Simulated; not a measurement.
# CH3FMgN: results and run times by method

CH3FMgN has 7 atoms, and is taken here with a charge of +1 and with spin multiplicity 1. A run at the r²SCAN-D4/def2-SVP level (75 basis functions) finished in 1.6 s, on 1 thread of an Arm Neoverse V2.

Neighbour distances include: Mg–F 2.09 Å, Mg–C 2.21 Å, C–F 1.38 Å, C–N 1.27 Å. Single points, computed with an electronic-structure code. Each run used 1 thread of an Arm Neoverse V2.
- r²SCAN-D4 (def2-SVP, 75 functions; no search from other starts): 1.6 s; energy −393.94268 hartree
- HF (STO-3G, 27 functions): 0.10 s; energy −387.88182 hartree

No cost ratio is given, since the runs differ in settings.

The r²SCAN-D4/def2-SVP run was launched with `dft run input.yaml --threads 1 --pin off --max-ram 2610MiB --events-out events.jsonl --progress --plain --runs-dir runs`.

Each time is the wall time of a single run on a shared host, where other jobs can slow it. The program was a development build of December 2026, and later builds may differ in speed. Unless noted, its times include a search for a lower state from other starts. The results hold for the settings shown, and need not be converged.
